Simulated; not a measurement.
# What PBE and CCSD(T) cost for Hg2O3

Hg2O3 has 5 atoms, and is taken here with a charge of −1 and with spin multiplicity 2. A run at the CCSD(T)/def2-SVPD level (139 basis functions) finished in 5.7 min, on 4 threads of an Arm Neoverse V1, building on an earlier run. Every run below took under ten minutes.

Neighbour distances: Hg–O 1.91 to 2.47 Å, O–O 1.30 Å. Single points, run with an electronic-structure code. Settings: unrestricted; no search from other starts; core potential; started from an earlier run. Each run used 4 threads of an Arm Neoverse V1.

| Method | Basis | Energy (hartree) | Correlation energy (hartree) | Wall time | Notes |
| --- | --- | --- | --- | --- | --- |
| PBE-D4 | def2-TZVPD (212 functions) | −532.55238 | – | 4.6 s | also forces |
| r²SCAN-D4 | def2-TZVPD (212 functions) | −532.71471 | – | 9.0 s |  |
| HSE06-D4 | def2-TZVPD (212 functions) | −532.42095 | – | 9.5 s |  |
| PBE0-D4 | def2-TZVPD (212 functions) | −532.43131 | – | 9.5 s |  |
| ωB97X-V | def2-TZVPD (212 functions) | −532.51507 | – | 37 s |  |
| PBE-QIDH | def2-TZVPD (212 functions) | −532.01739 | – | 13 s | 3 frozen orbitals |
| MP2 | def2-TZVPD (212 functions) | −531.23603 | −1.64002 | 8.0 s | 3 frozen orbitals |
| CCSD(T) | def2-SVPD (139 functions) | −530.67638 | −1.36067 | 5.7 min | 3 frozen orbitals |

No ratio to PBE-D4/def2-TZVPD is drawn for the higher levels, since the runs differ in settings.

The CCSD(T)/def2-SVPD run was launched with `dft run in.yaml --threads 4 --pin off --events-out ev --progress --plain --max-ram 4787MiB`.

Each time is the wall time of a single run on a host shared with other jobs, which makes it rough. The times of the program are those of a development build of December 2026. The results hold for the settings shown, and need not be converged.
